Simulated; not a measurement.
# NaBSi3O8 at 3 levels of theory: results, times and hardware

The system is a periodic cell of composition NaBSi3O8. A relaxation of cell and atoms at the r²SCAN level (26 atoms, 4×4×4 k mesh) needed 73 s, on 8 threads of an AMD EPYC 9R45 (Zen 5). Every run below took under five minutes.

Starting cell: 26 atoms, space group P-1, edges of 6.890, 7.296 and 7.537 Å, angles of 114.9°, 100.9° and 106.8°, 11.81 Å³ per atom. Relaxations of cell and atoms, run with an electronic-structure code. Settings: a 4×4×4 k mesh; no spin polarisation. Hardware for each run: 8 threads of an AMD EPYC 9R45 (Zen 5).
- PBE-D3(BJ) (plane waves to 420 eV with PAW): 53 s; relaxed volume 11.43 Å³/atom, gap 5.27 eV
- PBEsol (plane waves to 420 eV with PAW): 54 s; relaxed volume 11.47 Å³/atom, gap 5.14 eV
- r²SCAN (plane waves to 500 eV with PAW): 73 s; relaxed volume 11.31 Å³/atom, gap 6.00 eV

No ratio to PBE-D3(BJ) is drawn for r²SCAN, since the runs differ in settings.

The r²SCAN run was launched with `dft run input.yaml --threads 8 --pin off --max-ram 22528MiB --backend cpu --events-out ev --progress --plain --runs-dir out`.

Times are wall-clock times, each measured once on a shared host, where other jobs can slow it. The program was a development build of December 2026, and later builds may differ in speed. Gaps are read on the k mesh, which can miss the band edges. The results hold for the settings shown, and need not be converged.
